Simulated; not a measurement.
# CH3NaSi at 3 levels of theory: results, times and hardware

CH3NaSi (SMILES [Na][CH]=[SiH2]) has 6 atoms, and is taken here as neutral and with spin multiplicity 1. A geometry optimisation at the PBE0-D4/def2-TZVP level (118 basis functions) needed 18 s, on 2 threads of an Arm Neoverse V2. Every run below took under a minute.

Neighbour distances at the start: Si–C 1.73 Å, Na–C 2.28 Å, Si–H 1.47 to 1.48 Å, C–H 1.09 Å. Geometry optimisations, computed with an electronic-structure code.

| Method | Basis | Energy (hartree) | Dipole (D) | Wall time | Hardware |
| --- | --- | --- | --- | --- | --- |
| PBE | def2-SVP (62 functions) | −491.10742 | 6.50 | 28 s | 1 thread, Intel Xeon at 2.5 GHz (Skylake/Cascade Lake) |
| PBE0-D4 | def2-TZVP (118 functions) | −491.36039 | 6.85 | 18 s | 2 threads, Arm Neoverse V2 |

No cost ratio is given, since the runs differ in hardware and settings.

Another geometry was used too. Neighbour distances: Si–C 1.74 Å, Na–C 2.29 Å, Si–H 1.47 to 1.48 Å, C–H 1.10 Å. Single point, computed with an electronic-structure code. Settings: def2-SVP (62 functions); no search from other starts. r²SCAN-D4 took 0.90 s on 2 threads of an Arm Neoverse V2. Result: energy −491.34500 hartree.

The PBE0-D4/def2-TZVP run was launched with `dft run in.yaml --threads 2 --pin off --events-out ev --progress --plain --max-ram 4352MiB`.

Each time is the wall time of a single run on a host shared with other jobs, which makes it rough. The program was a development build of December 2026, and later builds may differ in speed. Unless noted, its times include a search for a lower state from other starts. The results hold for the settings shown, and need not be converged.
